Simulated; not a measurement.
# CHSiZn at 2 levels of theory: results, times and hardware

CHSiZn (SMILES [Si+]#[C][ZnH]) has 4 atoms, and is taken here with a charge of +1 and with spin multiplicity 1. A run at the r²SCAN-D4/def2-SVP level (68 basis functions) finished in 2.3 s, on 1 thread of an Arm Neoverse V2. Every run below took under ten seconds.

Neighbour distances: Zn–C 2.07 Å, Si–C 1.73 Å, Zn–H 1.48 Å. Single points, computed with an electronic-structure code. Each one ran with 1 thread of an Arm Neoverse V2.

| Method | Basis | Energy (hartree) | Wall time | Notes |
| --- | --- | --- | --- | --- |
| r²SCAN-D4 | def2-SVP (68 functions) | −2106.63158 | 2.3 s | no search from other starts |
| HF | STO-3G (33 functions) | −2080.46577 | 1.1 s |  |

No cost ratio is given, since the runs differ in settings.

The r²SCAN-D4/def2-SVP run was launched with `dft run input.yaml --threads 1 --pin off --max-ram 2610MiB --events-out events.jsonl --progress --plain --runs-dir runs`.

Times are wall-clock times, each measured once on a host shared with other jobs, which makes it rough. The times of the program are those of a development build of December 2026. Unless noted, its times include a search for a lower state from other starts. The results hold for the settings shown, and need not be converged.
